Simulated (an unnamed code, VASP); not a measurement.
# How long does HSE06 take for Mg7Zn9O16?

The system is a periodic cell of composition Mg7Zn9O16. A run at the HSE06 level (64 atoms, 1×1×1 k mesh) took 7.4 min in VASP, on one NVIDIA H100 GPU and 1 MPI rank on an AMD EPYC 7R13 (Zen 3).

Cell: 64 atoms, space group P1, edges of 8.487 Å, angles of 90°, 9.55 Å³ per atom. Single points with forces, stress and fields on a grid, run with VASP 6.6.1. Settings: plane waves to 520 eV with PAW (Mg, O, Zn); no spin polarisation.

| Method | k mesh | Gap (eV) | Pressure (GPa) | Largest force (eV/Å) | Wall time | Hardware | Notes |
| --- | --- | --- | --- | --- | --- | --- | --- |
| PBEsol | 1×1×1 shifted | 3.19 | 0.4 | 0.086 | 46 min | 1 MPI rank, AMD EPYC 7R43 (Zen 3) | symmetry off |
| r²SCAN | 1×1×1 | 2.59 | 0.1 | 0.194 | 14 min | 1 MPI rank, Intel Xeon Platinum 8488C (Sapphire Rapids) |  |
| HSE06 | 1×1×1 | 3.74 | 0.5 | 0.180 | 7.4 min | 1 × NVIDIA H100 + 1 MPI rank, AMD EPYC 7R13 (Zen 3) | PRECFOCK = Fast |

No ratio to PBEsol is drawn for r²SCAN or HSE06, since the runs differ in hardware and settings. The times of r²SCAN and HSE06 include a first step with PBE, which took 5.1 min and 88 s. A busy host probably lengthened the run of PBEsol.

The cell is the same as above. Single points with forces, populations and analysis of states, computed with the unnamed code. Settings: a 1×1×1 k mesh; no spin polarisation. Each one ran with one NVIDIA GB200 GPU and 8 threads of an Arm Neoverse V2.

| Method | Basis | Gap (eV) | Largest force (eV/Å) |
| --- | --- | --- | --- |
| r²SCAN | PAW, 500 eV | 2.61 | 0.104 |
| HSE06 | PAW, 420 eV | 3.78 | 0.122 |

Each step of the HSE06 (VASP) run was launched with `mpirun -np 1 vasp_gam > vasp.out`.

Each time is the wall time of a single run on a host shared with other jobs, which makes it rough. Other jobs may have used the GPU too. Gaps are read on the k mesh, which can miss the band edges. The 1×1×1 mesh is coarse, and a denser one would cost more. The results hold for the settings shown, and need not be converged.
